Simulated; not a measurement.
# What HF and r²SCAN cost for C4H9FOSe

C4H9FOSe (SMILES C[Se](=O)CCCF) has 16 atoms, and is taken here as neutral and with spin multiplicity 1. A run at the r²SCAN-D4/def2-SVP level (161 basis functions) took 2.5 s, on 4 threads of an Arm Neoverse V1. Every run below took under ten seconds.

Neighbour distances include: Se–O 1.60 Å, C–Se 1.97 to 2.00 Å, C–F 1.37 Å, C–C 1.51 to 1.52 Å. Single points, run with an electronic-structure code. Each one ran with 4 threads of an Arm Neoverse V1.
- r²SCAN-D4 (def2-SVP, 161 functions; no search from other starts): 2.5 s; energy −2733.66535 hartree
- HF (STO-3G, 57 functions): 0.30 s; energy −2700.12246 hartree

No cost ratio is given, since the runs differ in settings.

The r²SCAN-D4/def2-SVP run was launched with `dft run input.yaml --threads 4 --pin off --max-ram 7830MiB --events-out events.jsonl --progress --plain --runs-dir runs`.

Each time is the wall time of a single run on a shared host, where other jobs can slow it. The times of the program are those of a development build of December 2026. Unless noted, its times include a search for a lower state from other starts. The results hold for the settings shown, and need not be converged.
